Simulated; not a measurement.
How long does B3LYP take for H6S3?

H6S3 (SMILES S.S.S) has 9 atoms, and is taken here as neutral and with spin multiplicity 1. A geometry optimisation at the B3LYP-D4/def2-TZVPP level (210 basis functions) took 32 s, on 4 threads of an Arm Neoverse V2. Every run below took under a minute.

Neighbour distances at the start: S–H 1.36 to 1.38 Å. No bond of normal length joins H2S, H2S and H2S, which come within 2.45 Å. Geometry optimisations, run with an electronic-structure code.

Method     Basis                       Energy (hartree)  Dipole (D)  Wall time  Hardware
PBE-D4     def2-SVP (84 functions)     −1197.27500       0.85        4.3 s      4 threads, Arm Neoverse V1
r²SCAN-D4  def2-TZVPP (210 functions)  −1198.13310       0.77        29 s       4 threads, Arm Neoverse V2
HF         6-31G* (69 functions)       −1196.00592       0.98        7.4 s      4 threads, Arm Neoverse V1
B3LYP-D4   def2-TZVPP (210 functions)  −1198.29392       0.75        32 s       4 threads, Arm Neoverse V2
PBE0-D4    def2-TZVPP (210 functions)  −1197.80044       0.78        33 s       4 threads, Arm Neoverse V1

No ratio to PBE-D4/def2-SVP is drawn for r²SCAN-D4/def2-TZVPP, B3LYP-D4/def2-TZVPP or PBE0-D4/def2-TZVPP, since the runs differ in hardware or settings.

The B3LYP-D4/def2-TZVPP run was launched with:
    dft run input.yaml --threads 4 --pin off --max-ram 10240MiB --backend cpu --events-out ev --progress --plain --runs-dir out

Each time is the wall time of a single run on a host shared with other jobs, which makes it rough. The program was a development build of December 2026, and later builds may differ in speed. Unless noted, its times include a search for a lower state from other starts. Results belong to these settings; their convergence is not shown here.
